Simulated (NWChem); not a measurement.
# The cost of calculations on C2H2NO2

C2H2NO2 (SMILES [N]=CC(=O)O) has 7 atoms, and is taken here as neutral and with spin multiplicity 2. A run at the B3LYP/6-31G* level (74 basis functions) took 53 s in NWChem, on 1 thread of an Intel Xeon Platinum 8581C (Emerald Rapids).

Neighbour distances include: C–O 1.19 to 1.33 Å, C–N 1.21 Å, C–C 1.53 Å, O–H 0.97 Å. Single points with forces, run with NWChem 7.3.0. Settings: unrestricted. Each run used 1 thread of an Intel Xeon Platinum 8581C (Emerald Rapids).

| Method | Basis | Energy (hartree) | Dipole (D) | Wall time |
| --- | --- | --- | --- | --- |
| BP86 | 6-31G* (74 functions) | −282.53878 | 3.66 | 47 s |
| HF | 3-21G (49 functions) | −279.45618 | – | 5.4 s |
| B3LYP | 6-31G* (74 functions) | −282.53475 | 3.58 | 53 s |

On like hardware and at like settings, B3LYP/6-31G* took about 1.1 times as long as BP86/6-31G*. ⟨S²⟩ of the unrestricted determinant reaches 0.99, against 0.75 for a pure spin state.

The B3LYP/6-31G* run was launched with `nwchem c2h2no2.nw > c2h2no2.out`.

Each time is the wall time of a single run on a host shared with other jobs, which makes it rough. Results belong to these settings; their convergence is not shown here.
